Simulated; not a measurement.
# What PBE and r²SCAN cost for Ga2SnSe4

The system is a crystal of composition Ga2SnSe4. A run at the r²SCAN level (7 atoms, 6×6×6 k mesh) finished in 81 s, on 1 thread of an Intel Xeon Platinum 8259CL (Cascade Lake).

Cell: 7 atoms, space group I-4, edges of 6.449 Å, angles of 117.6°, 117.6° and 94.2°, 27.99 Å³ per atom. Single points with forces and stress, computed with an electronic-structure code. Settings: a 6×6×6 k mesh; no spin polarisation. Each run used 1 thread of an Intel Xeon Platinum 8259CL (Cascade Lake).
- PBE (plane waves to 420 eV with PAW; also DOS, populations and fields on a grid): 3.0 min; gap 1.34 eV, pressure 0.0 GPa, largest force 0.009 eV/Å
- r²SCAN (plane waves to 500 eV with PAW): 81 s; gap 1.55 eV, pressure −1.7 GPa, largest force 0.242 eV/Å

No cost ratio is given, since the runs differ in settings.

The r²SCAN run was launched with `dft run input.yaml --threads 1 --pin off --max-ram 2560MiB --backend cpu --events-out ev --progress --plain --runs-dir out`.

Each time is the wall time of a single run on a shared host, where other jobs can slow it. The times of the program are those of a development build of December 2026. Gaps are read on the k mesh, which can miss the band edges. The results hold for the settings shown, and need not be converged.
